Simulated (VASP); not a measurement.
# How long does r²SCAN take for PtGe?

The system is a crystal of composition PtGe. A relaxation of cell and atoms at the r²SCAN level (2 atoms, 6×6×6 k mesh) took 4.2 min in VASP, with 1 MPI rank on an Intel Xeon Platinum 8259CL (Cascade Lake). Every run below took under five minutes.

Starting cell: 2 atoms, space group Pm-3m, edges of 3.199 Å, angles of 90°, 16.38 Å³ per atom. Relaxations of cell and atoms, run with VASP 6.6.1. Settings: plane waves to 600 eV with PAW (Ge_d, Pt); no spin polarisation.

| Method | k mesh | Relaxed volume (Å³/atom) | Gap (eV) | Wall time | Hardware |
| --- | --- | --- | --- | --- | --- |
| PBE | 18×18×18 | 16.25 | none | 2.6 min | 1 MPI rank, Intel Xeon 6975P-C (Granite Rapids) |
| r²SCAN | 6×6×6 | 15.82 | none | 4.2 min | 1 MPI rank, Intel Xeon Platinum 8259CL (Cascade Lake) |

No ratio is drawn from the two times, since the runs differ in hardware and settings. The time of r²SCAN includes a first step with PBE, which took 23 s.

Each step of the r²SCAN run was launched with `mpirun -np 1 vasp_std > vasp.out`.

Each time is the wall time of a single run on a shared host, where other jobs can slow it. Results belong to these settings; their convergence is not shown here.
